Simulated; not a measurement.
# How long does r²SCAN take for K2LiPdF6?

The system is a crystal of composition K2LiPdF6. A relaxation of cell and atoms at the r²SCAN level (10 atoms, 4×4×4 k mesh) took 97 s, on 1 thread of an Arm Neoverse V2. Every run below took under five minutes.

Starting cell: 10 atoms, space group Fm-3m, edges of 5.849 Å, angles of 60°, 14.15 Å³ per atom. Relaxations of cell and atoms, computed with an electronic-structure code. Further output: populations. Settings: spin-polarised. Hardware for each run: 1 thread of an Arm Neoverse V2.

| Method | Basis | k mesh | Relaxed volume (Å³/atom) | Gap (eV) | Net moment (μB) | Wall time | Notes |
| --- | --- | --- | --- | --- | --- | --- | --- |
| PBE | PAW, 420 eV | 8×8×8 | 14.10 | none | 1.00 | 1.7 min | also fields on a grid |
| r²SCAN | PAW, 500 eV | 4×4×4 | 13.16 | none | 1.00 | 97 s |  |

No cost ratio is given, since the runs differ in settings.

The r²SCAN run was launched with `dft run input.yaml --threads 1 --pin off --max-ram 3072MiB --backend cpu --events-out ev --progress --plain --runs-dir out`.

Times are wall-clock times, each measured once on a shared host, where other jobs can slow it. The program was a development build of December 2026, and later builds may differ in speed. With spin, its times can include a search for a lower state. Some runs may not have reached the lowest state. The results hold for the settings shown, and need not be converged.
